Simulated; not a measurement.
# How long does CCSD(T) take for NaSiH2OCl?

NaSiH2OCl has 6 atoms, and is taken here as neutral and with spin multiplicity 1. A run at the CCSD(T)/pcseg-1 level (70 basis functions) took 3.0 s, on 1 thread of an Intel Xeon at 2.7 GHz. Every run below took under ten seconds.

Neighbour distances include: Si–Cl 2.15 Å, Na–Cl 2.48 Å, Na–Si 2.80 Å, Si–O 1.54 Å. Single points, computed with an electronic-structure code. Settings: pcseg-1 (70 functions). Each run used 1 thread of an Intel Xeon at 2.7 GHz.

| Method | Energy (hartree) | Correlation energy (hartree) | Wall time | Notes |
| --- | --- | --- | --- | --- |
| PBE | −987.95442 | – | 1.8 s |  |
| RPBE | −988.38435 | – | 1.8 s |  |
| B97M-V | −988.19995 | – | 9.0 s |  |
| HF | −986.34706 | – | 0.65 s |  |
| B3LYP | −988.54098 | – | 2.1 s |  |
| PBE0-D3(BJ) | −988.03009 | – | 2.1 s |  |
| ωB97M-V | −988.39403 | – | 9.0 s |  |
| B2PLYP | −988.01526 | – | 3.6 s | 12 frozen orbitals |
| MP2 | −986.76584 | −0.41878 | 1.0 s | 12 frozen orbitals |
| RPA@PBE | −986.97815 | −0.66296 | 2.8 s | 12 frozen orbitals |
| CCSD(T) | −986.79832 | −0.45126 | 3.0 s | 12 frozen orbitals |

On like hardware and at like settings, B2PLYP took about 2.0 times as long as PBE, MP2 about 0.57 times and RPA@PBE about 1.6 times. A ratio under one can come from fewer iterations or a quieter host. No ratio to PBE is drawn for B97M-V or CCSD(T), since the runs differ in settings. MP2 gives 93 % of the correlation energy of CCSD(T).

The CCSD(T) run was launched with `dft run run.yaml --threads 1 --pin off --max-ram 2610MiB --events-out events.jsonl --progress --plain --runs-dir runs`.

Each time is the wall time of a single run on a shared host, where other jobs can slow it. The times of the program are those of a development build of December 2026. Unless noted, its times include a search for a lower state from other starts. The results hold for the settings shown, and need not be converged.
